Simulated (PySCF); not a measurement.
# C3H6NO3S: results and run times by method

C3H6NO3S (SMILES [H]N=CCCS(=O)(=O)[O-]) has 14 atoms, and is taken here with a charge of −1 and with spin multiplicity 1. An NMR calculation at the PBE0/pcSseg-1 level (173 basis functions) needed 23 s in PySCF, on 1 thread of an Intel Xeon Platinum 8488C (Sapphire Rapids).

Neighbour distances include: S–O 1.46 to 1.47 Å, C–S 1.84 Å, C–N 1.25 Å, C–C 1.50 to 1.51 Å. NMR calculations, run with PySCF 2.14.0 (with in-house routines). Settings: density fitting. Hardware for each run: 1 thread of an Intel Xeon Platinum 8488C (Sapphire Rapids).

| Method | Basis | Mean C shielding (ppm) | Mean H shielding (ppm) | HOMO–LUMO gap (eV) | Wall time | Notes |
| --- | --- | --- | --- | --- | --- | --- |
| OLYP | 6-31G* (128 functions) | 112.9 | 27.46 | 3.73 | 19 s | also field gradients and a triplet excitation |
| OPBE | aug-cc-pVDZ (242 functions) | 112.1 | 25.99 | 3.08 | 97 s |  |
| PBE0 | pcSseg-1 (173 functions) | 97.5 | 26.34 | 6.37 | 23 s | also field gradients |

No ratio to OLYP/6-31G* is drawn for PBE0/pcSseg-1, since the runs differ in settings.

Times are wall-clock times, each measured once on a host shared with other jobs, which makes it rough. The results hold for the settings shown, and need not be converged.
